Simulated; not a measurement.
Timings for EuHg2In: PBE and r²SCAN

The system is a crystal of composition EuHg2In. A relaxation of cell and atoms at the r²SCAN level (4 atoms, 12×12×12 k mesh) needed 5.9 min, on 1 thread of an Arm Neoverse V2. Every run below took under ten minutes.

Starting cell: 4 atoms, space group Fm-3m, edges of 5.241 Å, angles of 60°, 25.44 Å³ per atom. Relaxations of cell and atoms, run with an electronic-structure code. Further output: populations. Settings: a 12×12×12 k mesh; spin-polarised. Each run used 1 thread of an Arm Neoverse V2.

Method  Basis        Relaxed volume (Å³/atom)  Gap (eV)  Net moment (μB)  Wall time
PBE     PAW, 420 eV  26.23                     none      6.92             2.4 min
r²SCAN  PAW, 500 eV  25.27                     none      6.96             5.9 min

No cost ratio is given, since the runs differ in settings.

The r²SCAN run was launched with:
    dft run input.yaml --threads 1 --pin off --max-ram 2560MiB --backend cpu --events-out ev --progress --plain --runs-dir out

Each time is the wall time of a single run on a shared host, where other jobs can slow it. The program was a development build of December 2026, and later builds may differ in speed. With spin, its times can include a search for a lower state. Some runs may not have reached the lowest state. Results belong to these settings; their convergence is not shown here.
